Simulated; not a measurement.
# C27H17F3O4 at 2 levels of theory: results, times and hardware

C27H17F3O4 has 51 atoms, and is taken here with a charge of +1 and with spin multiplicity 2. A run at the PBE0-D4/def2-TZVP level (1156 basis functions) finished in 22 s, on one NVIDIA H100 GPU and 2 threads of an AMD EPYC 7R13 (Zen 3). Every run below took under a minute.

Neighbour distances: C–F 1.32 to 1.35 Å, C–O 1.36 to 1.41 Å, C–C 1.36 to 1.46 Å, C–H 1.09 to 1.11 Å. Single points, run with an electronic-structure code. Settings: def2-TZVP (1156 functions); unrestricted; no search from other starts; density fitting. Each run used one NVIDIA H100 GPU and 2 threads of an AMD EPYC 7R13 (Zen 3).

| Method | Energy (hartree) | Wall time | Notes |
| --- | --- | --- | --- |
| PBE-D4 | −1638.05677 | 13 s | started from an earlier run |
| PBE0-D4 | −1638.08721 | 22 s |  |

No cost ratio is given, since the runs differ in settings.

The PBE0-D4 run was launched with `dft run in.yaml --threads 2 --pin off --events-out ev --progress --plain --max-ram 32768MiB --backend cuda --devices 0, --max-vram 18GiB`.

Each time is the wall time of a single run on a shared host, where other jobs can slow it. Other jobs may have used the GPU too. The program was a development build of December 2026, and later builds may differ in speed. The results hold for the settings shown, and need not be converged.
